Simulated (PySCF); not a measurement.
# How long does PBE0 take for C5H8O3S?

C5H8O3S (SMILES O=S(=O)(O)C1CC12CC2) has 17 atoms, and is taken here as neutral and with spin multiplicity 1. A TDDFT calculation at the PBE0/def2-SVPD level (260 basis functions) needed 36 s in PySCF, on 1 thread of an AMD EPYC 9R45 (Zen 5).

Neighbour distances include: S–O 1.43 to 1.62 Å, C–S 1.78 Å, C–C 1.47 to 1.51 Å, O–H 0.96 Å. TDDFT calculations with polarisability, run with PySCF 2.14.0 (with in-house routines). Settings: density fitting. Each run used 1 thread of an AMD EPYC 9R45 (Zen 5).

| Method | Basis | Lowest singlet excitation (eV) | HOMO–LUMO gap (eV) | Wall time | Notes |
| --- | --- | --- | --- | --- | --- |
| LDA | def2-SVPD (260 functions) | 6.71 | 6.66 | 27 s | 6 singlets |
| PBE0 | def2-SVPD (260 functions) | 7.69 | 8.69 | 36 s | 6 singlets and 2 triplets; also fields on a grid |
| mPW1PW91 | 6-311G** (218 functions) | 8.22 | 9.46 | 15 s | 1 singlet; Tamm–Dancoff; continuum solvent, methanol |

No ratio to LDA/def2-SVPD is drawn for PBE0/def2-SVPD or mPW1PW91/6-311G**, since the runs differ in settings.

Each time is the wall time of a single run on a host shared with other jobs, which makes it rough. Results belong to these settings; their convergence is not shown here.
